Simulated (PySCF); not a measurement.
# Timings for LaCl2: revPBE and CAM-B3LYP

LaCl2 has 3 atoms, and is taken here with a charge of +1 and with spin multiplicity 1. A run at the CAM-B3LYP level (69 basis functions) needed 2.9 s in PySCF, on 2 threads of an AMD EPYC 7B13 (Zen 3), building on an earlier run. Every run below took under ten seconds.

Neighbour distances: La–Cl 2.50 Å. Single points with forces, run with PySCF 2.14.0. Settings: La lcecp-1-SVP with ECP46, Cl def2-SVP (69 functions); density fitting; started from an earlier run. Each run used 2 threads of an AMD EPYC 7B13 (Zen 3).
- revPBE: 2.6 s; energy −951.48819 hartree, HOMO–LUMO gap 3.89 eV
- CAM-B3LYP: 2.9 s; energy −951.59686 hartree, HOMO–LUMO gap 7.84 eV

No cost ratio is given, because of a start from an earlier run.

The CAM-B3LYP run was launched with `OMP_NUM_THREADS=2 python run.py`.

Each time is the wall time of a single run on a shared host, where other jobs can slow it. The results hold for the settings shown, and need not be converged.
